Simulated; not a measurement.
# Timings for C5H8F: HF and r²SCAN

C5H8F (SMILES C=C(C)[CH+]CF) has 14 atoms, and is taken here with a charge of +1 and with spin multiplicity 1. A run at the r²SCAN-D4/def2-SVP level (124 basis functions) took 1.1 s, on 2 threads of an Intel Xeon 6975P-C (Granite Rapids). Every run below took under ten seconds.

Neighbour distances: C–F 1.35 Å, C–C 1.38 to 1.49 Å, C–H 1.08 to 1.11 Å. Single points, computed with an electronic-structure code. Each one ran with 2 threads of an Intel Xeon 6975P-C (Granite Rapids).

| Method | Basis | Energy (hartree) | Wall time | Notes |
| --- | --- | --- | --- | --- |
| r²SCAN-D4 | def2-SVP (124 functions) | −294.46009 | 1.1 s | no search from other starts |
| HF | STO-3G (38 functions) | −289.43041 | 0.14 s |  |

No cost ratio is given, since the runs differ in settings.

The r²SCAN-D4/def2-SVP run was launched with `dft run input.yaml --threads 2 --pin off --max-ram 4350MiB --events-out events.jsonl --progress --plain --runs-dir runs`.

Each time is the wall time of a single run on a host shared with other jobs, which makes it rough. The program was a development build of December 2026, and later builds may differ in speed. Unless noted, its times include a search for a lower state from other starts. Results belong to these settings; their convergence is not shown here.
